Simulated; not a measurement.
What PBE and r²SCAN cost for Co15

The system is a supercell of composition Co15. A run at the r²SCAN level (15 atoms, 4×4×2 k mesh) took 2.1 min, on one NVIDIA H100 GPU and 2 threads of an AMD EPYC 7R13 (Zen 3). Every run below took under five minutes.

Cell: 15 atoms, edges of 4.985, 4.985 and 8.065 Å, angles of 90°, 90° and 120°, 11.57 Å³ per atom. Single points with forces, computed with an electronic-structure code. Settings: spin-polarised. Each run used one NVIDIA H100 GPU and 2 threads of an AMD EPYC 7R13 (Zen 3).

Method  Basis                         k mesh  Gap (eV)  Largest force (eV/Å)  Net moment (μB)  Wall time
PBE     PAW (an earlier set), 420 eV  8×8×4   none      0.017                 24.17            97 s
r²SCAN  PAW (an earlier set), 500 eV  4×4×2   none      0.351                 26.77            2.1 min

No cost ratio is given, since the runs differ in settings.

Each time is the wall time of a single run on a shared host, where other jobs can slow it. Other jobs may have used the GPU too. The times of the program are those of a development build of December 2026. With spin, its times can include a search for a lower state. Some runs may not have reached the lowest state. The results hold for the settings shown, and need not be converged.
